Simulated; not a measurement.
# C2H5GeN: results and run times by method

C2H5GeN has 9 atoms, and is taken here with a charge of +1 and with spin multiplicity 2. A run at the MP2/def2-TZVPD level (210 basis functions) took 50 s, on 2 threads of an Arm Neoverse V1. Every run below took under a minute.

Neighbour distances include: Ge–C 1.88 Å, C–N 1.34 Å, C–C 1.21 Å, Ge–H 1.54 Å. Single point with forces, run with an electronic-structure code. Settings: def2-TZVPD (210 functions); unrestricted. MP2 (12 frozen orbitals) took 50 s on 2 threads of an Arm Neoverse V1. Result: energy −2208.87376 hartree, correlation energy −0.71016 hartree.

Another geometry was used too. Neighbour distances include: Ge–C 1.83 Å, C–N 1.31 Å, C–C 1.26 Å, Ge–H 1.52 to 1.63 Å. The geometry need not be a minimum. Single point with forces, run with an electronic-structure code. Settings: 6-31G* (84 functions); unrestricted. CAM-B3LYP took 5.5 s on 2 threads of an Arm Neoverse V1. Result: energy −2210.33413 hartree.

The MP2/def2-TZVPD run was launched with `dft run in.yaml --threads 2 --pin off --events-out ev --progress --plain --max-ram 4352MiB`.

Each time is the wall time of a single run on a shared host, where other jobs can slow it. The program was a development build of December 2026, and later builds may differ in speed. Unless noted, its times include a search for a lower state from other starts. Results belong to these settings; their convergence is not shown here.
